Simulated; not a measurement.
# The cost of calculations on CH5Ga

CH5Ga has 7 atoms, and is taken here as neutral and with spin multiplicity 3, which need not be its ground state. A run at the CCSD(T)/def2-TZVPP level (149 basis functions) needed 2.4 min, on 1 thread of an Arm Neoverse V1. Every run below took under five minutes.

Neighbour distances: Ga–C 2.10 Å, Ga–H 1.57 to 1.68 Å, C–H 1.10 to 1.11 Å. Single points, computed with an electronic-structure code. Settings: unrestricted. Hardware for each run: 1 thread of an Arm Neoverse V1.

| Method | Basis | Energy (hartree) | Correlation energy (hartree) | Dipole (D) | Wall time | Notes |
| --- | --- | --- | --- | --- | --- | --- |
| PBE0 | def2-TZVPD (136 functions) | −1965.49080 | – | 1.28 | 7.5 s | also forces |
| CCSD(T) | def2-TZVPP (149 functions) | −1964.31440 | −0.43328 | – | 2.4 min | 10 frozen orbitals |

No cost ratio is given, since the runs differ in settings.

The CCSD(T)/def2-TZVPP run was launched with `dft run input.yaml --threads 1 --pin off --max-ram 2610MiB --events-out events.jsonl --progress --plain --runs-dir runs`.

Times are wall-clock times, each measured once on a shared host, where other jobs can slow it. The program was a development build of December 2026, and later builds may differ in speed. Unless noted, its times include a search for a lower state from other starts. The results hold for the settings shown, and need not be converged.
